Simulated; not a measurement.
CsAsH2O4 at 4 levels of theory: results, times and hardware

The system is a crystal of composition CsAsH2O4. A run at the HSE06 level (16 atoms, 4×4×4 k mesh) finished in 3.3 min, on one NVIDIA H100 GPU and 2 threads of an AMD EPYC 7R13 (Zen 3). Every run below took under five minutes.

Cell: 16 atoms, space group Fdd2, edges of 7.017, 6.842 and 8.061 Å, angles of 55.5°, 53.4° and 71.1°, 16.00 Å³ per atom. Single points with forces, stress and bands on a path, computed with an electronic-structure code. Settings: a 4×4×4 k mesh; no spin polarisation. Each run used one NVIDIA H100 GPU and 2 threads of an AMD EPYC 7R13 (Zen 3).

Method  Basis        Gap (eV)  Pressure (GPa)  Largest force (eV/Å)  Wall time  Notes
PBE     PAW, 420 eV  4.29      3.4             0.744                 22 s       also fields on a grid
r²SCAN  PAW, 500 eV  4.87      0.0             0.005                 14 s
HSE06   PAW, 420 eV  6.06      −0.2            0.244                 3.3 min    also fields on a grid
PBE0    PAW, 420 eV  6.82      −0.2            0.247                 3.6 min

No ratio to PBE is drawn for r²SCAN, HSE06 or PBE0, since the runs differ in settings. From PBE to HSE06 the gap goes from 4.29 to 6.06 eV.

Starting cell: 16 atoms, space group Fdd2, edges of 7.138, 6.964 and 8.206 Å, angles of 55.4°, 53.4° and 71.2°, 16.85 Å³ per atom. Relaxation of cell and atoms, computed with an electronic-structure code. Settings: plane waves to 500 eV with PAW; a 4×4×4 k mesh; no spin polarisation. r²SCAN took 74 s on one NVIDIA H100 GPU and 2 threads of an AMD EPYC 7R13 (Zen 3). Result: relaxed volume 16.00 Å³/atom, gap 4.87 eV.

Times are wall-clock times, each measured once on a host shared with other jobs, which makes it rough. Other jobs may have used the GPU too. The program was a development build of December 2026, and later builds may differ in speed. Gaps are read on the k mesh, which can miss the band edges. Results belong to these settings; their convergence is not shown here.
